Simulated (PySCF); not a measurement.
# Timings for GdH5O: r²SCAN and ωB97X

GdH5O has 7 atoms, and is taken here as neutral and with spin multiplicity 1. A run at the ωB97X level (72 basis functions) needed 2.7 s in PySCF, on 2 threads of an Arm Neoverse V2, building on an earlier run.

Neighbour distances: Gd–O 2.34 Å, Gd–H 2.03 to 2.35 Å, O–H 0.96 to 1.02 Å. Single points with forces, run with PySCF 2.14.0. Settings: Gd lcecp-1-SVP with ECP53, H def2-SVP, O def2-SVP (72 functions); density fitting; 7 f electrons in the core, outside the multiplicity; started from an earlier run. Hardware for each run: 2 threads of an Arm Neoverse V2.

| Method | Energy (hartree) | HOMO–LUMO gap (eV) | Dipole (D) | Wall time |
| --- | --- | --- | --- | --- |
| r²SCAN | −113.98988 | 3.97 | 4.10 | 3.4 s |
| ωB97X | −114.00308 | 9.73 | 4.32 | 2.7 s |

No ratio is drawn from the two times, because of a start from an earlier run.

The ωB97X run was launched with `OMP_NUM_THREADS=2 python run.py`.

Each time is the wall time of a single run on a host shared with other jobs, which makes it rough. Results belong to these settings; their convergence is not shown here.
